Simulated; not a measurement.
# What PBE and HSE06 cost for KH

The system is a crystal of composition KH. A run at the HSE06 level (2 atoms, 6×6×6 k mesh) finished in 1.9 min, on 1 thread of an Intel Xeon 6975P-C (Granite Rapids). Every run below took under five minutes.

Cell: 2 atoms, space group Pm-3m, edges of 3.413, 3.413 and 3.412 Å, angles of 90°, 90° and 90.1°, 19.87 Å³ per atom. Single points, run with an electronic-structure code. Settings: no spin polarisation. Each run used 1 thread of an Intel Xeon 6975P-C (Granite Rapids).
- PBE (plane waves to 420 eV with PAW; 8×8×8 mesh; also forces, stress, bands on a path, DOS, Bader charges, populations and fields on a grid): 6.8 s; gap 2.20 eV, pressure 0.0 GPa
- r²SCAN (plane waves to 500 eV with PAW; 8×8×8 mesh; started from an earlier run; also analysis of states): 2.4 s; gap 2.75 eV
- HSE06 (plane waves to 420 eV with PAW; 6×6×6 mesh; also forces, stress, bands on a path, DOS and populations): 1.9 min; gap 3.13 eV, pressure −0.3 GPa

No ratio to PBE is drawn for r²SCAN or HSE06, since the runs differ in settings.

The HSE06 run was launched with `dft run input.yaml --threads 1 --pin off --max-ram 2560MiB --backend cpu --events-out ev --progress --plain --runs-dir out`.

Each time is the wall time of a single run on a host shared with other jobs, which makes it rough. The times of the program are those of a development build of December 2026. Gaps are read on the k mesh, which can miss the band edges. The results hold for the settings shown, and need not be converged.
